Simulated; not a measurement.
What r²SCAN and B3LYP cost for BH2F2

BH2F2 has 5 atoms, and is taken here as neutral and with spin multiplicity 2. A geometry optimisation at the B3LYP/def2-SVP level (52 basis functions) took 7.5 s, on 1 thread of an Arm Neoverse V1.

Neighbour distances at the start: B–F 1.31 Å, H–H 0.72 Å. No bond of normal length joins BF2 and H2, which come within 2.40 Å. Geometry optimisation, computed with an electronic-structure code. Settings: def2-SVP (52 functions); unrestricted. B3LYP took 7.5 s on 1 thread of an Arm Neoverse V1. Result: energy −225.57156 hartree, dipole 0.11 D.

Neighbour distances at the start: B–F 1.32 Å, H–H 0.71 Å. No bond of normal length joins BF2 and H2, which come within 2.40 Å. Geometry optimisation, computed with an electronic-structure code. Settings: 6-31G* (49 functions); unrestricted. r²SCAN-D4 took 10 s on 1 thread of an Arm Neoverse V1. Result: energy −225.63302 hartree, dipole 0.08 D.

The B3LYP/def2-SVP run was launched with:
    dft run input.yaml --threads 1 --pin off --max-ram 2048MiB --backend cpu --events-out ev --progress --plain --runs-dir out

Times are wall-clock times, each measured once on a shared host, where other jobs can slow it. The times of the program are those of a development build of December 2026. Unless noted, its times include a search for a lower state from other starts. The results hold for the settings shown, and need not be converged.
